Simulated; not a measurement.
# AgP3 at 2 levels of theory: results, times and hardware

The system is a crystal of composition AgP3. A run at the r²SCAN level (16 atoms, 6×6×6 k mesh) needed 48 s, on 1 thread of an Intel Xeon Platinum 8488C (Sapphire Rapids). Every run below took under a minute.

Cell: 16 atoms, space group Im-3, edges of 7.450 Å, angles of 109.5°, 19.89 Å³ per atom. Single points with forces and stress, run with an electronic-structure code. Settings: no spin polarisation. Hardware for each run: 1 thread of an Intel Xeon Platinum 8488C (Sapphire Rapids).
- PBE (plane waves to 420 eV with PAW; 4×4×4 mesh): 10 s; no gap, pressure 0.1 GPa, largest force 0.038 eV/Å
- r²SCAN (plane waves to 500 eV with PAW; 6×6×6 mesh): 48 s; no gap, pressure −1.2 GPa, largest force 0.241 eV/Å

No ratio is drawn from the two times, since the runs differ in settings.

The r²SCAN run was launched with `dft run input.yaml --threads 1 --pin off --max-ram 2560MiB --backend cpu --events-out ev --progress --plain --runs-dir out`.

Times are wall-clock times, each measured once on a shared host, where other jobs can slow it. The program was a development build of December 2026, and later builds may differ in speed. Results belong to these settings; their convergence is not shown here.
